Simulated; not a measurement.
# How long does r²SCAN take for C3H11OSi?

C3H11OSi (SMILES CC(C)[OH+][SiH3]) has 16 atoms, and is taken here with a charge of +1 and with spin multiplicity 1. A run at the r²SCAN-D4/def2-SVP level (129 basis functions) needed 4.2 s, on 2 threads of an Intel Xeon at 2.5 GHz (Skylake/Cascade Lake). Every run below took under ten seconds.

Neighbour distances include: Si–O 1.81 Å, C–O 1.48 Å, C–C 1.51 to 1.52 Å, Si–H 1.45 to 1.46 Å. Single points, computed with an electronic-structure code. Each one ran with 2 threads of an Intel Xeon at 2.5 GHz (Skylake/Cascade Lake).

| Method | Basis | Energy (hartree) | Wall time | Notes |
| --- | --- | --- | --- | --- |
| r²SCAN-D4 | def2-SVP (129 functions) | −485.01934 | 4.2 s | no search from other starts |
| HF | STO-3G (40 functions) | −477.95244 | 0.92 s |  |

No ratio is drawn from the two times, since the runs differ in settings.

The r²SCAN-D4/def2-SVP run was launched with `dft run input.yaml --threads 2 --pin off --max-ram 4350MiB --events-out events.jsonl --progress --plain --runs-dir runs`.

Each time is the wall time of a single run on a host shared with other jobs, which makes it rough. The program was a development build of December 2026, and later builds may differ in speed. Unless noted, its times include a search for a lower state from other starts. Results belong to these settings; their convergence is not shown here.
